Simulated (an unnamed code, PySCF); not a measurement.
# What CCSD(T) cost for C5H8O2

C5H8O2 (SMILES C=CCCC(=O)O) has 15 atoms, and is taken here as neutral and with spin multiplicity 1. A run at the CCSD(T)/def2-SVP level (138 basis functions) needed 25 s in the unnamed code, on 4 threads of an Arm Neoverse V1.

Neighbour distances: C–O 1.20 to 1.34 Å, C–C 1.32 to 1.54 Å, O–H 0.97 Å, C–H 1.08 to 1.09 Å. NMR calculations, computed with PySCF 2.14.0 (with in-house routines). Settings: density fitting. Hardware for each run: 1 thread of an Intel Xeon 6975P-C (Granite Rapids).
- HCTH407 (pcSseg-1, 159 functions; also field gradients): mean C shielding 82.6 ppm, mean H shielding 27.63 ppm, HOMO–LUMO gap 5.50 eV
- PBE (Sadlej pVTZ, 240 functions; also fields on a grid): mean C shielding 90.0 ppm, mean H shielding 27.73 ppm, HOMO–LUMO gap 5.28 eV
- PBE0 (pcSseg-1, 159 functions; also field gradients): mean C shielding 82.3 ppm, mean H shielding 27.65 ppm, HOMO–LUMO gap 7.91 eV

No ratio to PBE is drawn for PBE0/pcSseg-1, since the runs differ in settings.

Another geometry was used too. Neighbour distances: C–O 1.21 to 1.35 Å, C–C 1.34 to 1.53 Å, O–H 0.97 Å, C–H 1.09 to 1.10 Å. Single points, run with the unnamed code. Hardware for each run: 4 threads of an Arm Neoverse V1.
- MP2 (def2-TZVPP, 329 functions; 7 frozen orbitals): 7.5 s; energy −345.15170 hartree, correlation energy −1.28594 hartree
- CCSD(T) (def2-SVP, 138 functions; 7 frozen orbitals): 25 s; energy −344.60037 hartree, correlation energy −1.13225 hartree

No ratio is drawn from the two times, since the runs differ in settings.

Another geometry was used too. Neighbour distances: C–O 1.20 to 1.34 Å, C–C 1.32 to 1.53 Å, O–H 0.97 Å, C–H 1.08 to 1.09 Å. Single point, run with the unnamed code. Settings: def2-SVP (138 functions); no search from other starts. r²SCAN-D4 took 1.8 s on 4 threads of an Arm Neoverse V1. Result: energy −345.34203 hartree.

The CCSD(T)/def2-SVP run was launched with `dft run input.yaml --threads 4 --pin off --max-ram 8700MiB --events-out events.jsonl --progress --plain --runs-dir runs`.

Times are wall-clock times, each measured once on a shared host, where other jobs can slow it. The times of the unnamed code are those of a development build of December 2026. Unless noted, its times include a search for a lower state from other starts. Results belong to these settings; their convergence is not shown here.
